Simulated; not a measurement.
# What PBE and PBE0 cost for C27H14N2S8

C27H14N2S8 has 51 atoms, and is taken here with a charge of −1 and with spin multiplicity 2. A run at the PBE0-D4/def2-SVP level (620 basis functions) finished in 14 s, on one NVIDIA H100 GPU and 2 threads of an AMD EPYC 7R13 (Zen 3).

Neighbour distances: C–S 1.73 to 1.77 Å, C–N 1.17 to 1.45 Å, C–C 1.39 to 1.44 Å, C–H 1.09 to 1.11 Å. Single points, run with an electronic-structure code. Settings: def2-SVP (620 functions); unrestricted; no search from other starts; density fitting. Each one ran with one NVIDIA H100 GPU and 2 threads of an AMD EPYC 7R13 (Zen 3).
- PBE-D4 (started from an earlier run): 11 s; energy −4327.92152 hartree
- PBE0-D4: 14 s; energy −4328.21773 hartree

No ratio is drawn from the two times, since the runs differ in settings.

The PBE0-D4 run was launched with `dft run in.yaml --threads 2 --pin off --events-out ev --progress --plain --max-ram 32768MiB --backend cuda --devices 0, --max-vram 18GiB`.

Times are wall-clock times, each measured once on a shared host, where other jobs can slow it. Other jobs may have used the GPU too. The program was a development build of December 2026, and later builds may differ in speed. The results hold for the settings shown, and need not be converged.
